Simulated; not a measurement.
# Timings for C8H6BF3Se: r²SCAN, PBE0 and more

C8H6BF3Se (SMILES FC(F)(F)C=C=CB1C=CC=C[Se]1) has 19 atoms, and is taken here as neutral and with spin multiplicity 1. A run at the PBE0-D4/def2-TZVP level (456 basis functions) needed 5.1 s, on 8 threads of an Intel Xeon 6975P-C (Granite Rapids). Every run below took under ten seconds.

Neighbour distances include: C–Se 1.86 Å, B–Se 1.91 Å, C–F 1.34 to 1.35 Å, C–C 1.30 to 1.49 Å. Single points, computed with an electronic-structure code. Each run used 8 threads of an Intel Xeon 6975P-C (Granite Rapids).
- r²SCAN-D4 (def2-SVP, 230 functions; no search from other starts): 1.3 s; energy −3033.28904 hartree, HOMO–LUMO gap 3.48 eV
- HF (STO-3G, 84 functions): 0.32 s; energy −2994.72398 hartree

No ratio is drawn from the two times, since the runs differ in settings.

Another geometry was used too. Neighbour distances include: C–Se 1.86 Å, B–Se 1.95 Å, C–F 1.34 to 1.35 Å, C–C 1.31 to 1.50 Å. Single point, run with an electronic-structure code. Settings: def2-TZVP (456 functions). PBE0-D4 took 5.1 s on 8 threads of an Intel Xeon 6975P-C (Granite Rapids). Result: energy −3033.67653 hartree.

The PBE0-D4/def2-TZVP run was launched with `dft run input.yaml --threads 8 --pin off --max-ram 13920MiB --events-out events.jsonl --progress --plain --runs-dir runs`.

Times are wall-clock times, each measured once on a host shared with other jobs, which makes it rough. The times of the program are those of a development build of December 2026. Unless noted, its times include a search for a lower state from other starts. The results hold for the settings shown, and need not be converged.
